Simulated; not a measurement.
# How long does r²SCAN take for CBNSe?

CBNSe (SMILES N#[B-][C+]=[Se]) has 4 atoms, and is taken here as neutral and with spin multiplicity 1. A run at the r²SCAN-D4/def2-SVP level (74 basis functions) needed 2.0 s, on 1 thread of an Arm Neoverse V1. Every run below took under ten seconds.

Neighbour distances: C–Se 1.66 Å, B–N 1.27 Å, B–C 1.44 Å. Single points, computed with an electronic-structure code. Hardware for each run: 1 thread of an Arm Neoverse V1.
- r²SCAN-D4 (def2-SVP, 74 functions; no search from other starts): 2.0 s; energy −2518.69290 hartree
- HF (STO-3G, 33 functions): 0.46 s; energy −2488.90567 hartree

No ratio is drawn from the two times, since the runs differ in settings.

The r²SCAN-D4/def2-SVP run was launched with `dft run input.yaml --threads 1 --pin off --max-ram 2610MiB --events-out events.jsonl --progress --plain --runs-dir runs`.

Each time is the wall time of a single run on a shared host, where other jobs can slow it. The times of the program are those of a development build of December 2026. Unless noted, its times include a search for a lower state from other starts. Results belong to these settings; their convergence is not shown here.
